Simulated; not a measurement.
# Hg3P: results and run times by method

The system is a crystal of composition Hg3P. A run at the r²SCAN level (8 atoms, 6×6×6 k mesh) needed 2.1 min, on 1 thread of an Arm Neoverse N1. Every run below took under ten minutes.

Cell: 8 atoms, space group R-3c, edges of 6.896 Å, angles of 54.2°, 25.06 Å³ per atom. Single points with forces and stress, computed with an electronic-structure code. Settings: a 6×6×6 k mesh; no spin polarisation. Each run used 1 thread of an Arm Neoverse N1.
- PBE (plane waves to 420 eV with PAW; also bands on a path, DOS, Bader charges, populations and fields on a grid): 5.3 min; no gap, pressure 0.0 GPa, largest force 0.004 eV/Å
- r²SCAN (plane waves to 500 eV with PAW): 2.1 min; no gap, pressure −1.8 GPa, largest force 0.072 eV/Å

No ratio is drawn from the two times, since the runs differ in settings.

The r²SCAN run was launched with `dft run input.yaml --threads 1 --pin off --max-ram 2560MiB --backend cpu --events-out ev --progress --plain --runs-dir out`.

Times are wall-clock times, each measured once on a shared host, where other jobs can slow it. The program was a development build of December 2026, and later builds may differ in speed. The results hold for the settings shown, and need not be converged.
